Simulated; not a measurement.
# What r²SCAN and CCSD(T) cost for GeSiH3O

GeSiH3O (SMILES [SiH2+][O][GeH]) has 6 atoms, and is taken here with a charge of +1 and with spin multiplicity 1. A run at the CCSD(T)/def2-TZVPP level (163 basis functions) needed 2.5 min, on 1 thread of an AMD EPYC (Zen 3). Every run below took under five minutes.

Neighbour distances: Ge–O 1.94 Å, Si–O 1.56 Å, Ge–H 1.60 Å, Si–H 1.47 Å. Single points, run with an electronic-structure code. Each run used 1 thread of an AMD EPYC (Zen 3).

| Method | Basis | Energy (hartree) | Correlation energy (hartree) | HOMO–LUMO gap (eV) | Wall time | Notes |
| --- | --- | --- | --- | --- | --- | --- |
| PBE0 | def2-TZVPD (164 functions) | −2442.82434 | – | 4.16 | 15 s | also forces |
| CCSD(T) | def2-TZVPP (163 functions) | −2441.32043 | −0.60028 | – | 2.5 min | 15 frozen orbitals |

No ratio is drawn from the two times, since the runs differ in settings.

Another geometry was used too. Neighbour distances: Ge–O 1.97 Å, Si–O 1.55 Å, Ge–H 1.62 Å, Si–H 1.45 Å. Single point, run with an electronic-structure code. Settings: def2-SVP (79 functions); no search from other starts. r²SCAN-D4 took 5.4 s on 1 thread of an AMD EPYC (Zen 3). Result: energy −2442.75621 hartree, HOMO–LUMO gap 2.89 eV.

The CCSD(T)/def2-TZVPP run was launched with `dft run input.yaml --threads 1 --pin off --max-ram 2610MiB --events-out events.jsonl --progress --plain --runs-dir runs`.

Times are wall-clock times, each measured once on a host shared with other jobs, which makes it rough. The times of the program are those of a development build of December 2026. Unless noted, its times include a search for a lower state from other starts. The results hold for the settings shown, and need not be converged.
